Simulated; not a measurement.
# TaBi: results and run times by method

The system is a crystal of composition TaBi. A relaxation of cell and atoms at the r²SCAN level (6 atoms, 6×6×10 k mesh) finished in 7.8 min, on 1 thread of an Intel Xeon at 2.5 GHz (Skylake/Cascade Lake). Every run below took under ten minutes.

Starting cell: 6 atoms, space group P-62m, edges of 7.352, 7.352 and 3.448 Å, angles of 90°, 90° and 120°, 26.89 Å³ per atom. Relaxation of cell and atoms, run with an electronic-structure code. Settings: plane waves to 500 eV with PAW; a 6×6×10 k mesh; no spin polarisation. r²SCAN took 7.8 min on 1 thread of an Intel Xeon at 2.5 GHz (Skylake/Cascade Lake). Result: relaxed volume 26.91 Å³/atom, no gap.

Starting cell: 6 atoms, space group P-62m, edges of 7.427, 7.427 and 3.439 Å, angles of 90°, 90° and 120°, 27.38 Å³ per atom. Relaxation of cell and atoms, computed with an electronic-structure code. Further output: fields on a grid. Settings: plane waves to 420 eV with PAW; a 6×6×10 k mesh; no spin polarisation. PBE took 93 s on 1 thread of an Intel Xeon 6975P-C (Granite Rapids). Result: relaxed volume 27.47 Å³/atom, no gap.

The r²SCAN run was launched with `dft run input.yaml --threads 1 --pin off --max-ram 2560MiB --backend cpu --events-out ev --progress --plain --runs-dir out`.

Each time is the wall time of a single run on a shared host, where other jobs can slow it. The times of the program are those of a development build of December 2026. Results belong to these settings; their convergence is not shown here.
